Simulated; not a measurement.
CdO at 4 levels of theory: results, times and hardware

CdO (SMILES [O]=[Cd]) has 2 atoms, and is taken here as neutral and with spin multiplicity 1. A geometry optimisation at the B2PLYP/def2-TZVPP level (87 basis functions) took 5.2 s, on 2 threads of an AMD EPYC 9R45 (Zen 5). Every run below took under ten seconds.

Neighbour distances at the start: Cd–O 1.89 Å. Geometry optimisations, computed with an electronic-structure code. Settings: def2-TZVPP (87 functions); core potential. Each one ran with 2 threads of an AMD EPYC 9R45 (Zen 5).

Method     Energy (hartree)  Dipole (D)  Wall time  Notes
PBE-D4     −242.84543        5.44        2.0 s
r²SCAN-D4  −242.92652        5.69        3.4 s
B3LYP-D4   −242.96558        5.70        1.9 s
B2PLYP     −242.78633        –           5.2 s      1 frozen orbital

No ratio to PBE-D4 is drawn for r²SCAN-D4, B3LYP-D4 or B2PLYP, because of possibly different numbers of steps.

The B2PLYP run was launched with:
    dft run input.yaml --threads 2 --pin off --max-ram 5120MiB --backend cpu --events-out ev --progress --plain --runs-dir out

Times are wall-clock times, each measured once on a host shared with other jobs, which makes it rough. The times of the program are those of a development build of December 2026. Unless noted, its times include a search for a lower state from other starts. Results belong to these settings; their convergence is not shown here.
